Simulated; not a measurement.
Au3 at 7 levels of theory: results, times and hardware

Au3 (SMILES [Au]1[Au][Au]1) has 3 atoms, and is taken here as neutral and with spin multiplicity 2. A run at the B2PLYP/def2-TZVPP level (168 basis functions) took 24 s, on 4 threads of an AMD EPYC (Zen 3). Every run below took under five minutes.

Neighbour distances: Au–Au 2.60 to 2.88 Å. Single points, run with an electronic-structure code. Settings: unrestricted; core potential. Each run used 4 threads of an AMD EPYC (Zen 3).

Method     Basis                       Energy (hartree)  Wall time  Notes
LDA        def2-TZVPP (168 functions)  −406.65964        21 s
PBE-D4     def2-TZVPP (168 functions)  −407.36841        47 s
r²SCAN-D4  def2-TZVPP (168 functions)  −407.41018        67 s
B3LYP-D4   def2-TZVPP (168 functions)  −407.39075        25 s
PBE0-D4    def2-SVP (96 functions)     −407.19737        14 s
ωB97M-V    def2-TZVPP (168 functions)  −406.95896        80 s
B2PLYP     def2-TZVPP (168 functions)  −406.81464        24 s       no frozen orbitals

No ratio to PBE-D4/def2-TZVPP is drawn for the higher levels, because of different settings or searches for a lower state.

The B2PLYP/def2-TZVPP run was launched with:
    dft run input.yaml --threads 4 --pin off --max-ram 10240MiB --backend cpu --events-out ev --progress --plain --runs-dir out

Times are wall-clock times, each measured once on a shared host, where other jobs can slow it. The times of the program are those of a development build of December 2026. Unless noted, its times include a search for a lower state from other starts. The results hold for the settings shown, and need not be converged.
